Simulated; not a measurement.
GaSI at 3 levels of theory: results, times and hardware

The system is a crystal of composition GaSI. A run at the r²SCAN level (3 atoms, 12×12×6 k mesh) needed 13 s, on 1 thread of an AMD EPYC 9R45 (Zen 5), building on an earlier run. Every run below took under a minute.

Cell: 3 atoms, space group P3m1, edges of 3.751, 3.751 and 7.329 Å, angles of 90°, 90° and 120°, 29.76 Å³ per atom. Single points, run with an electronic-structure code. Settings: a 12×12×6 k mesh; no spin polarisation. Each run used 1 thread of an AMD EPYC 9R45 (Zen 5).

Method  Basis        Gap (eV)  Pressure (GPa)  Largest force (eV/Å)  Wall time  Notes
PBE     PAW, 420 eV  0.58      0.0             0.003                 39 s       also forces, stress, bands on a path, DOS, Bader charges, populations and fields on a grid
PBEsol  PAW, 420 eV  0.53      −2.1            0.242                 40 s       also forces, stress, bands on a path, DOS, Bader charges and populations
r²SCAN  PAW, 500 eV  0.88      –               –                     13 s       started from an earlier run; also analysis of states

No ratio to PBE is drawn for r²SCAN, since the runs differ in settings.

The r²SCAN run was launched with:
    dft run input.yaml --threads 1 --pin off --max-ram 2560MiB --backend cpu --events-out ev --progress --plain --runs-dir out

Times are wall-clock times, each measured once on a host shared with other jobs, which makes it rough. The program was a development build of December 2026, and later builds may differ in speed. Gaps are read on the k mesh, which can miss the band edges. Results belong to these settings; their convergence is not shown here.
